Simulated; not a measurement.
# LiCr4InS8 at 3 levels of theory: results, times and hardware

The system is a crystal of composition LiCr4InS8. A run at the r²SCAN level (14 atoms, 6×6×6 k mesh) finished in 8.2 min, on 4 threads of an Intel Xeon at 2.5 GHz (Skylake/Cascade Lake). Every run below took under ten minutes.

Cell: 14 atoms, space group F-43m, edges of 7.225 Å, angles of 60°, 19.05 Å³ per atom. Single points with forces, stress, bands on a path, DOS, populations and fields on a grid, computed with an electronic-structure code. Settings: a 6×6×6 k mesh; spin-polarised. Each run used 4 threads of an Intel Xeon at 2.5 GHz (Skylake/Cascade Lake).

| Method | Basis | Gap (eV) | Pressure (GPa) | Largest force (eV/Å) | Net moment (μB) | Wall time | Notes |
| --- | --- | --- | --- | --- | --- | --- | --- |
| LDA | PAW, 420 eV | none | −6.5 | 0.485 | 11.96 | 4.2 min |  |
| PBE | PAW, 420 eV | none | 0.0 | 0.002 | 11.99 | 3.9 min | started from an earlier run |
| r²SCAN | PAW, 500 eV | 0.89 | −0.4 | 0.363 | 12.00 | 8.2 min |  |

No ratio to PBE is drawn for r²SCAN, since the runs differ in settings.

Starting cell: 14 atoms, space group F-43m, edges of 7.227 Å, angles of 60°, 19.06 Å³ per atom. Relaxation of the atoms, computed with an electronic-structure code. Further output: populations. Settings: plane waves to 500 eV with PAW; a 4×4×4 k mesh; spin-polarised. r²SCAN took 38 s on 8 threads of an Intel Xeon Platinum 8259CL (Cascade Lake). Result: gap 0.99 eV, net moment 12.00 μB.

The r²SCAN (single point) run was launched with `dft run input.yaml --threads 4 --pin off --max-ram 10240MiB --backend cpu --events-out ev --progress --plain --runs-dir out`.

Times are wall-clock times, each measured once on a shared host, where other jobs can slow it. The program was a development build of December 2026, and later builds may differ in speed. With spin, its times can include a search for a lower state. Gaps are read on the k mesh, which can miss the band edges. Some runs may not have reached the lowest state. Results belong to these settings; their convergence is not shown here.
